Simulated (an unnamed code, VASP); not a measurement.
# Timings for GaAl2As3: PBE, HSE06 and more

The system is a crystal of composition GaAl2As3. A run at the HSE06 level (6 atoms, 6×6×2 k mesh) needed 49 s in the unnamed code, on 4 threads of an Arm Neoverse V2.

Cell: 6 atoms, space group P3m1, edges of 4.014, 4.014 and 9.820 Å, angles of 90°, 90° and 120°, 22.84 Å³ per atom. Single points with forces and stress, run with the unnamed code. Settings: no spin polarisation.
- PBE (plane waves to 420 eV with PAW; 12×12×4 mesh; also bands on a path and fields on a grid): 6.4 s on 4 threads of an Intel Xeon 6975P-C (Granite Rapids); gap 1.13 eV, pressure 2.2 GPa, largest force 0.051 eV/Å
- PBEsol (plane waves to 420 eV with PAW; 6×6×2 mesh; also fields on a grid): 2.3 s on 4 threads of an Arm Neoverse V2; gap 1.05 eV, pressure −0.2 GPa, largest force 0.027 eV/Å
- r²SCAN (plane waves to 500 eV with PAW; 12×12×4 mesh; also bands on a path): 9.3 s on 4 threads of an Intel Xeon 6975P-C (Granite Rapids); gap 1.60 eV, pressure 0.0 GPa, largest force 0.006 eV/Å
- HSE06 (plane waves to 420 eV with PAW; 6×6×2 mesh; also fields on a grid): 49 s on 4 threads of an Arm Neoverse V2; gap 1.98 eV, pressure 0.3 GPa, largest force 0.021 eV/Å
- PBE0 (plane waves to 420 eV with PAW; 6×6×2 mesh; also bands on a path): 61 s on 4 threads of an Intel Xeon 6975P-C (Granite Rapids); gap 2.60 eV, pressure 0.2 GPa, largest force 0.021 eV/Å

At the same numerical settings on the same kind of machine, HSE06 took about 21 times as long as PBEsol. No ratio to PBEsol is drawn for r²SCAN or PBE0, since the runs differ in hardware and settings. From PBEsol to HSE06 the gap goes from 1.05 to 1.98 eV.

Starting cell: 6 atoms, space group P3m1, edges of 4.055, 4.055 and 9.931 Å, angles of 90°, 90° and 120°, 23.57 Å³ per atom. Relaxation of cell and atoms, computed with VASP 6.6.1. Settings: plane waves to 550 eV with PAW (Al, As, Ga_d); a 6×6×2 k mesh; no spin polarisation; r²SCAN. Result: relaxed volume 22.84 Å³/atom, gap 1.59 eV.

r²SCAN includes a first relaxation with PBE.

The HSE06 run was launched with `dft run input.yaml --threads 4 --pin off --max-ram 4608MiB --backend cpu --events-out ev --progress --plain --runs-dir out`.

Times are wall-clock times, each measured once on a shared host, where other jobs can slow it. The times of the unnamed code are those of a development build of December 2026. Gaps are read on the k mesh, which can miss the band edges. The results hold for the settings shown, and need not be converged.
